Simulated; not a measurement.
# How long does CCSD(T) take for InSi2H6F?

InSi2H6F (SMILES F[SiH2][SiH2][InH2]) has 10 atoms, and is taken here as neutral and with spin multiplicity 1. A run at the CCSD(T)/def2-SVP level (106 basis functions) finished in 9.6 s, on 2 threads of an Intel Xeon Platinum 8259CL (Cascade Lake).

Neighbour distances include: In–Si 2.60 Å, Si–Si 2.34 Å, Si–F 1.68 Å, In–H 1.73 Å. Single points, computed with an electronic-structure code. Settings: core potential. Each one ran with 2 threads of an Intel Xeon Platinum 8259CL (Cascade Lake).
- PBE0 (def2-TZVPD, 236 functions; also forces): 11 s; energy −872.32341 hartree, HOMO–LUMO gap 5.25 eV, dipole 1.32 D
- MP2 (def2-TZVPP, 249 functions; 15 frozen orbitals): 9.0 s; energy −870.90331 hartree, correlation energy −0.79550 hartree
- CCSD(T) (def2-SVP, 106 functions; 15 frozen orbitals): 9.6 s; energy −870.31461 hartree, correlation energy −0.54773 hartree

No ratio to PBE0/def2-TZVPD is drawn for MP2/def2-TZVPP or CCSD(T)/def2-SVP, since the runs differ in settings.

Another geometry was used too. Neighbour distances include: In–Si 2.60 Å, Si–Si 2.32 Å, Si–F 1.66 Å, In–H 1.77 to 1.78 Å. Single point, computed with an electronic-structure code. Settings: def2-SVP (106 functions); no search from other starts; core potential. r²SCAN-D4 took 2.2 s on 2 threads of an Intel Xeon Platinum 8259CL (Cascade Lake). Result: energy −872.29514 hartree, HOMO–LUMO gap 4.37 eV.

The CCSD(T)/def2-SVP run was launched with `dft run input.yaml --threads 2 --pin off --max-ram 4350MiB --events-out events.jsonl --progress --plain --runs-dir runs`.

Times are wall-clock times, each measured once on a shared host, where other jobs can slow it. The program was a development build of December 2026, and later builds may differ in speed. Unless noted, its times include a search for a lower state from other starts. The results hold for the settings shown, and need not be converged.
